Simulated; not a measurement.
Timings for NiI2: PBE, MP2 and more

NiI2 has 3 atoms, and is taken here with a charge of +1 and with spin multiplicity 2. A run at the MP2/STO-3G level (72 basis functions) needed 0.95 s, on 4 threads of an Arm Neoverse V2. Every run below took under a minute.

Neighbour distances: Ni–I 2.33 Å. Single points, run with an electronic-structure code. Settings: unrestricted; no search from other starts. Hardware for each run: 4 threads of an Arm Neoverse V2.

Method     Basis                      Energy (hartree)  Correlation energy (hartree)  Wall time  Notes
PBE-D4     def2-TZVP (145 functions)  −2103.26595       –                             9.0 s      core potential; started from an earlier run
r²SCAN-D4  def2-TZVP (145 functions)  −2103.72773       –                             36 s       core potential; started from an earlier run
PBE0-D4    def2-TZVP (145 functions)  −2103.28262       –                             8.0 s      core potential; started from an earlier run
MP2        STO-3G (72 functions)      −15191.49858      −0.03129                      0.95 s     55 frozen orbitals

No ratio to PBE-D4/def2-TZVP is drawn for r²SCAN-D4/def2-TZVP, PBE0-D4/def2-TZVP or MP2/STO-3G, because of different settings or a start from an earlier run. ⟨S²⟩ of the unrestricted determinant reaches 2.81, against 0.75 for a pure spin state.

The MP2/STO-3G run was launched with:
    dft run in.yaml --threads 4 --pin off --events-out ev --progress --plain --max-ram 3916MiB

Each time is the wall time of a single run on a shared host, where other jobs can slow it. The program was a development build of December 2026, and later builds may differ in speed. The results hold for the settings shown, and need not be converged.
